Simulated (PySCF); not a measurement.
# How long does ωB97X take for C5H11N2O?

C5H11N2O (SMILES COC.c1c[nH+]c[nH]1) has 19 atoms, and is taken here with a charge of +1 and with spin multiplicity 1. A run at the ωB97X-D3(BJ)/ma-def2-SVP level (199 basis functions) finished in 23 s in PySCF, on 1 thread of an Intel Xeon Platinum 8175M (Skylake). Every run below took under a minute.

Neighbour distances include: C–O 1.41 Å, C–N 1.33 to 1.37 Å, C–C 1.37 Å, N–H 1.02 to 1.07 Å. No bond of normal length joins C3H5N2 and C2H6O, which come within 1.53 Å. Single points, run with PySCF 2.14.0 (with in-house routines). Settings: density fitting. Each run used 1 thread of an Intel Xeon Platinum 8175M (Skylake).

| Method | Basis | Energy (hartree) | HOMO–LUMO gap (eV) | Wall time |
| --- | --- | --- | --- | --- |
| r²SCAN-D3(BJ) | def2-SVP (167 functions) | −381.15035 | 4.74 | 53 s |
| ωB97X-D3(BJ) | ma-def2-SVP (199 functions) | −381.53346 | 11.66 | 23 s |

No cost ratio is given, since the runs differ in settings.

Times are wall-clock times, each measured once on a shared host, where other jobs can slow it. The results hold for the settings shown, and need not be converged.
